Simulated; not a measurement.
# CHGaLiN at 2 levels of theory: results, times and hardware

CHGaLiN has 5 atoms, and is taken here as neutral and with spin multiplicity 1. A run at the CCSD(T)/def2-TZVPP level (143 basis functions) finished in 25 s, on 2 threads of an Arm Neoverse V1.

Neighbour distances include: Ga–C 2.34 Å, Li–Ga 3.09 Å, C–N 1.17 Å, Li–N 1.94 Å. Single points, computed with an electronic-structure code. Each one ran with 2 threads of an Arm Neoverse V1.

| Method | Basis | Energy (hartree) | Correlation energy (hartree) | HOMO–LUMO gap (eV) | Dipole (D) | Wall time | Notes |
| --- | --- | --- | --- | --- | --- | --- | --- |
| PBE0 | def2-TZVPD (154 functions) | −2025.49414 | – | 4.42 | 3.56 | 3.9 s | also forces |
| CCSD(T) | def2-TZVPP (143 functions) | −2024.28921 | −0.63083 | – | – | 25 s | 11 frozen orbitals |

No cost ratio is given, since the runs differ in settings.

The CCSD(T)/def2-TZVPP run was launched with `dft run input.yaml --threads 2 --pin off --max-ram 4350MiB --events-out events.jsonl --progress --plain --runs-dir runs`.

Times are wall-clock times, each measured once on a shared host, where other jobs can slow it. The times of the program are those of a development build of December 2026. Unless noted, its times include a search for a lower state from other starts. Results belong to these settings; their convergence is not shown here.
